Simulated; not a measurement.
# GeSi3NH9O at 8 levels of theory: results, times and hardware

GeSi3NH9O has 15 atoms, and is taken here with a charge of +1 and with spin multiplicity 2. A run at the CCSD(T)/def2-TZVPP level (362 basis functions) finished in 5.4 min, on one NVIDIA H100 GPU and 1 thread of an AMD EPYC 7R13 (Zen 3). Every run below took under ten minutes.

Neighbour distances include: Ge–O 1.81 Å, Ge–N 1.85 Å, Si–O 1.66 Å, Si–N 1.76 to 1.77 Å. The geometry need not be a minimum. Single points, run with an electronic-structure code. Settings: unrestricted. Each run used one NVIDIA H100 GPU and 1 thread of an AMD EPYC 7R13 (Zen 3).

| Method | Basis | Energy (hartree) | Correlation energy (hartree) | Wall time | Notes |
| --- | --- | --- | --- | --- | --- |
| PBE | def2-TZVP (275 functions) | −3079.80937 | – | 10 s |  |
| r²SCAN | def2-TZVP (275 functions) | −3080.57492 | – | 12 s |  |
| B3LYP | def2-TZVP (275 functions) | −3080.84816 | – | 6.0 s |  |
| PBE0 | def2-TZVP (275 functions) | −3079.94271 | – | 6.0 s |  |
| ωB97M-V | def2-TZVP (275 functions) | −3080.48816 | – | 11 s |  |
| B2PLYP | def2-TZVP (275 functions) | −3079.85559 | – | 8.0 s | 31 frozen orbitals |
| MP2 | def2-QZVPP (683 functions) | −3077.62992 | −0.92852 | 27 s | 31 frozen orbitals |
| CCSD(T) | def2-TZVPP (362 functions) | −3077.62500 | −1.00591 | 5.4 min | 31 frozen orbitals |

No ratio to PBE/def2-TZVP is drawn for the higher levels, because of different settings or searches for a lower state.

The CCSD(T)/def2-TZVPP run was launched with `dft run in.yaml --threads 1 --pin off --events-out ev --progress --plain --max-ram 16896MiB --backend cuda --devices 0, --max-vram 18GiB`.

Times are wall-clock times, each measured once on a shared host, where other jobs can slow it. Other jobs may have used the GPU too. The times of the program are those of a development build of December 2026. Unless noted, its times include a search for a lower state from other starts. Results belong to these settings; their convergence is not shown here.
